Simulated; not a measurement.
# The cost of calculations on C12H4AuF21S

C12H4AuF21S (SMILES FC(F)(F)C(F)(F)C(F)(F)C(F)(F)C(F)(F)C(F)(F)C(F)(F)C(F)(F)C(F)(F)C(F)(F)CC[S][Au]) has 39 atoms, and is taken here as neutral and with spin multiplicity 3, which need not be its ground state. A run at the PBE0-D4/def2-SVP level (532 basis functions) took 24 s, on one NVIDIA H100 GPU and 2 threads of an AMD EPYC 7R13 (Zen 3). Every run below took under a minute.

Neighbour distances include: Au–S 2.28 Å, C–S 1.83 Å, C–F 1.34 to 1.37 Å, C–C 1.52 to 1.58 Å. Single points, run with an electronic-structure code. Settings: def2-SVP (532 functions); unrestricted; no search from other starts; density fitting; core potential. Hardware for each run: one NVIDIA H100 GPU and 2 threads of an AMD EPYC 7R13 (Zen 3).
- PBE-D4 (started from an earlier run): 10 s; energy −3085.61527 hartree
- PBE0-D4: 24 s; energy −3085.58094 hartree

No ratio is drawn from the two times, since the runs differ in settings.

The PBE0-D4 run was launched with `dft run in.yaml --threads 2 --pin off --events-out ev --progress --plain --max-ram 32768MiB --backend cuda --devices 0, --max-vram 18GiB`.

Times are wall-clock times, each measured once on a shared host, where other jobs can slow it. Other jobs may have used the GPU too. The program was a development build of December 2026, and later builds may differ in speed. The results hold for the settings shown, and need not be converged.
